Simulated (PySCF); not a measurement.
# C13H16O4 at 3 levels of theory: results, times and hardware

C13H16O4 (SMILES O=Cc1ccc(OCCCCCC(=O)O)cc1) has 33 atoms, and is taken here as neutral and with spin multiplicity 1. An NMR calculation at the B3LYP/pcSseg-1 level (369 basis functions) needed 4.2 min in PySCF, on 1 thread of an Intel Xeon at 2.3 GHz. Every run below took under five minutes.

Neighbour distances: C–O 1.20 to 1.42 Å, C–C 1.37 to 1.53 Å, O–H 0.97 Å, C–H 1.08 to 1.11 Å. NMR calculations, computed with PySCF 2.14.0 (with in-house routines). Settings: pcSseg-1 (369 functions); density fitting. Each run used 1 thread of an Intel Xeon at 2.3 GHz.

| Method | Mean C shielding (ppm) | Mean H shielding (ppm) | HOMO–LUMO gap (eV) | Wall time | Notes |
| --- | --- | --- | --- | --- | --- |
| PBE | 76.8 | 27.28 | 3.19 | 4.3 min |  |
| B3LYP | 74.0 | 27.50 | 4.94 | 4.2 min |  |
| PBE0 | 80.1 | 27.35 | 5.33 | 4.2 min | also fields on a grid |

No ratio to PBE is drawn for B3LYP or PBE0, because of different settings or possibly different loads on the hosts.

Each time is the wall time of a single run on a host shared with other jobs, which makes it rough. Results belong to these settings; their convergence is not shown here.
